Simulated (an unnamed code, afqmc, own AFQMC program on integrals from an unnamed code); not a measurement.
What PBE cost for CH4N

CH4N has 6 atoms, and is taken here as neutral and with spin multiplicity 4, which need not be its ground state.

Neighbour distances: N–H 1.12 Å, C–H 1.09 to 1.30 Å. The geometry need not be a minimum. Single points, run with the unnamed code.

Method         Basis                       Energy (hartree)  Correlation energy (hartree)  Wall time  Hardware                                           Notes
PBE            cc-pVDZ (48 functions)      −94.92261         –                             0.97 s     1 thread, Arm Neoverse V2                          unrestricted
revPBE         cc-pVDZ (48 functions)      −95.02926         –                             0.94 s     1 thread, Arm Neoverse V2                          unrestricted
r²SCAN         cc-pVDZ (48 functions)      −95.00447         –                             1.9 s      1 thread, Arm Neoverse V2                          unrestricted
HF             cc-pVDZ (48 functions)      −94.50241         –                             0.21 s     1 thread, Arm Neoverse V2                          unrestricted
B3LYP          cc-pVDZ (48 functions)      −95.05767         –                             1.1 s      1 thread, Arm Neoverse V2                          unrestricted
PBE0           cc-pVDZ (48 functions)      −94.94074         –                             1.1 s      1 thread, Arm Neoverse V2                          unrestricted
ωB97M-V        cc-pVDZ (48 functions)      −94.99341         –                             4.4 s      1 thread, Arm Neoverse V2                          unrestricted
B2PLYP         cc-pVDZ (48 functions)      −94.94890         –                             1.2 s      1 thread, Arm Neoverse V2                          2 frozen orbitals; unrestricted
MP2            cc-pVDZ (48 functions)      −94.75473         −0.26778                      0.33 s     1 thread, Arm Neoverse V2                          2 frozen orbitals; restricted open-shell
RPA@PBE        cc-pVDZ (48 functions)      −94.95017         −0.46498                      1.4 s      1 thread, Arm Neoverse V2                          2 frozen orbitals; unrestricted
MRCISD+Q(5,5)  STO-3G (14 functions)       −93.42921         –                             0.40 s     1 thread, Arm Neoverse V2                          frozen core; restricted open-shell; no search from other starts
CCSD(T)        cc-pVDZ (48 functions)      −94.79788         −0.29547                      1.1 s      1 thread, Arm Neoverse V2                          2 frozen orbitals; unrestricted
CCSD(T)        def2-QZVPP (234 functions)  −94.91552         −0.38050                      12 s       1 × NVIDIA H100 + 1 thread, AMD EPYC 7R13 (Zen 3)  2 frozen orbitals; unrestricted
CCSDT(Q)       cc-pVDZ (48 functions)      −94.79902         −0.29662                      47 s       1 thread, Arm Neoverse V2                          2 frozen orbitals; unrestricted

No ratio to PBE/cc-pVDZ is drawn for the higher levels, because of different hardware or settings or searches for a lower state. CCSDT(Q)/cc-pVDZ lies 1.14 millihartree below CCSD(T)/cc-pVDZ.

The geometry is the same as above. Single point, run with afqmc (an in-house AFQMC program). Settings: cc-pVTZ (116 functions); unrestricted; 13 correlated electrons; integrals made beforehand; AFQMC/CISD (phaseless, with the CISD trial state; statistical error 0.21 millihartree) on one NVIDIA H100 GPU and 2 threads of an AMD EPYC 7R13 (Zen 3). Result: energy −94.89135 hartree.

The AFQMC/CISD/cc-pVTZ run was launched with:
    afqmc ham --method phaseless --trial cisd --walkers 600 --populations 10 --least-time 60 --time-step 0.005 --steps-per-block 50 --equilibration-blocks 28 --max-blocks 4000 --target-error 0.00021 --factor-cut 1e-05 --start spin_pure --seed 7167 --release-times 0.24,0.51,0.99,1.62,2.4 --release-step 0.03 --release-every 3 --taylor-order 6

Times are wall-clock times, each measured once on a host shared with other jobs, which makes it rough. Other jobs may have used the GPU too. The unnamed code was a development build of December 2026, and later builds may differ in speed. Unless noted, its times include a search for a lower state from other starts. The results hold for the settings shown, and need not be converged.
